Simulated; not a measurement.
# What PBE and r²SCAN cost for Ti12SbO23

The system is a supercell of composition Ti12SbO23. A run at the r²SCAN level (36 atoms, 3×3×2 k mesh) took 3.2 min, on 4 threads of an Arm Neoverse V2.

Starting cell: 36 atoms, edges of 6.494, 6.494 and 8.872 Å, angles of 90°, 10.39 Å³ per atom. Relaxation of the atoms, run with an electronic-structure code. Further output: populations, fields on a grid and field gradients. Settings: plane waves to 420 eV with PAW; a 3×3×2 k mesh; spin-polarised. PBE took 10 min on 4 threads of an Arm Neoverse V2. Result: no gap, net moment 1.09 μB.

Cell: 36 atoms, edges of 6.494, 6.494 and 8.872 Å, angles of 90°, 10.39 Å³ per atom. Its atoms' positions may differ from those above. Single point with forces, stress, populations and field gradients, computed with an electronic-structure code. Settings: plane waves to 500 eV with PAW; a 3×3×2 k mesh; spin-polarised. r²SCAN took 3.2 min on 4 threads of an Arm Neoverse V2. Result: no gap, pressure 12.2 GPa, largest force 0.375 eV/Å, net moment 1.11 μB.

The r²SCAN run was launched with `dft run input.yaml --threads 4 --pin off --max-ram 10240MiB --backend cpu --events-out ev --progress --plain --runs-dir out`.

Times are wall-clock times, each measured once on a host shared with other jobs, which makes it rough. The program was a development build of December 2026, and later builds may differ in speed. With spin, its times can include a search for a lower state. Some runs may not have reached the lowest state. Results belong to these settings; their convergence is not shown here.
